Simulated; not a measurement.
# InGa47N48: results and run times by method

The system is a supercell of composition InGa47N48. A run at the HSE06 level (96 atoms, 1×1×1 shifted k mesh) needed 62 s, on one NVIDIA GB300 GPU and 8 threads of an Arm Neoverse V2. Every run below took under five minutes.

Cell: 96 atoms, edges of 9.548, 11.025 and 10.371 Å, angles of 90°, 11.37 Å³ per atom. Single points with forces, populations and analysis of states, computed with an electronic-structure code. Settings: a 1×1×1 shifted k mesh; no spin polarisation; symmetry off.

| Method | Basis | Gap (eV) | Largest force (eV/Å) | Wall time | Hardware |
| --- | --- | --- | --- | --- | --- |
| PBE | PAW, 420 eV | 3.01 | 0.023 | 6.0 s | 1 × NVIDIA H100 + 4 threads, AMD EPYC 7R13 (Zen 3) |
| r²SCAN | PAW, 500 eV | 3.43 | 0.055 | 7.4 s | 1 × NVIDIA GB300 + 8 threads, Arm Neoverse V2 |
| HSE06 | PAW, 420 eV | 4.29 | 0.107 | 62 s | 1 × NVIDIA GB300 + 8 threads, Arm Neoverse V2 |

No ratio to PBE is drawn for r²SCAN or HSE06, since the runs differ in hardware or settings. From PBE to HSE06 the gap goes from 3.01 to 4.29 eV.

The HSE06 run was launched with `dft run in.yaml --threads 8 --pin off --max-ram 118750MiB --runs-dir r --events-out ev --progress --plain --backend cuda --devices 0,`.

Each time is the wall time of a single run on a host shared with other jobs, which makes it rough. Other jobs may have used the GPU too. The times of the program are those of a development build of December 2026. Gaps lie between the cell's highest filled and lowest empty level on the k mesh. The results hold for the settings shown, and need not be converged.
